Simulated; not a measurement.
# The cost of calculations on Si2HOF

Si2HOF (SMILES O=[Si]=[SiH]F) has 5 atoms, and is taken here as neutral and with spin multiplicity 1. A run at the r²SCAN-D4/def2-SVP level (69 basis functions) finished in 1.6 s, on 1 thread of an Intel Xeon at 2.7 GHz.

Neighbour distances: Si–Si 2.30 Å, Si–F 1.62 Å, Si–O 1.52 Å, Si–H 1.50 Å. Single points, run with an electronic-structure code. Hardware for each run: 1 thread of an Intel Xeon at 2.7 GHz.
- r²SCAN-D4 (def2-SVP, 69 functions; no search from other starts): 1.6 s; energy −754.15690 hartree, HOMO–LUMO gap 1.13 eV
- HF (STO-3G, 29 functions): 0.20 s; energy −743.51993 hartree

No cost ratio is given, since the runs differ in settings.

The r²SCAN-D4/def2-SVP run was launched with `dft run input.yaml --threads 1 --pin off --max-ram 2610MiB --events-out events.jsonl --progress --plain --runs-dir runs`.

Times are wall-clock times, each measured once on a host shared with other jobs, which makes it rough. The program was a development build of December 2026, and later builds may differ in speed. Unless noted, its times include a search for a lower state from other starts. The results hold for the settings shown, and need not be converged.
